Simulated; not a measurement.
Timings for C6H18Mo2: PBE and PBE0

C6H18Mo2 has 26 atoms, and is taken here with a charge of +1 and with spin multiplicity 2. A run at the PBE0-D4/def2-TZVP level (374 basis functions) took 3.1 min, on 4 threads of an Arm Neoverse V1.

Neighbour distances: Mo–Mo 2.21 Å, Mo–C 2.10 Å, C–H 1.10 to 1.11 Å. Single points, run with an electronic-structure code. Settings: def2-TZVP (374 functions); unrestricted; no search from other starts; core potential. Each one ran with 4 threads of an Arm Neoverse V1.

Method   Energy (hartree)  Wall time  Notes
PBE-D4   −375.43078        43 s       started from an earlier run
PBE0-D4  −375.35320        3.1 min

No cost ratio is given, since the runs differ in settings.

The PBE0-D4 run was launched with:
    dft run in.yaml --threads 4 --pin off --events-out ev --progress --plain --max-ram 6963MiB

Times are wall-clock times, each measured once on a shared host, where other jobs can slow it. The program was a development build of December 2026, and later builds may differ in speed. Results belong to these settings; their convergence is not shown here.
